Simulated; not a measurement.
# The cost of calculations on C2H5BO2

C2H5BO2 (SMILES C=CB(O)O) has 10 atoms, and is taken here as neutral and with spin multiplicity 3, which need not be its ground state. A run at the PBE0/def2-TZVPD level (236 basis functions) took 10 s, on 2 threads of an Arm Neoverse V1. Every run below took under a minute.

Neighbour distances include: B–O 1.37 Å, C–C 1.34 Å, B–C 1.56 Å, O–H 0.96 Å. Single point, run with an electronic-structure code. Settings: def2-TZVPD (236 functions); unrestricted. PBE0 took 10 s on 2 threads of an Arm Neoverse V1. Result: energy −254.27814 hartree.

Another geometry was used too. Neighbour distances include: B–O 1.36 Å, C–C 1.33 Å, B–C 1.57 Å, O–H 0.96 Å. Single point, run with an electronic-structure code. Settings: def2-SVP (95 functions); unrestricted; no search from other starts. r²SCAN-D4 took 2.8 s on 2 threads of an Arm Neoverse V1. Result: energy −254.13066 hartree.

The PBE0/def2-TZVPD run was launched with `dft run input.yaml --threads 2 --pin off --max-ram 5220MiB --events-out events.jsonl --progress --plain --runs-dir runs`.

Each time is the wall time of a single run on a shared host, where other jobs can slow it. The program was a development build of December 2026, and later builds may differ in speed. Unless noted, its times include a search for a lower state from other starts. Results belong to these settings; their convergence is not shown here.
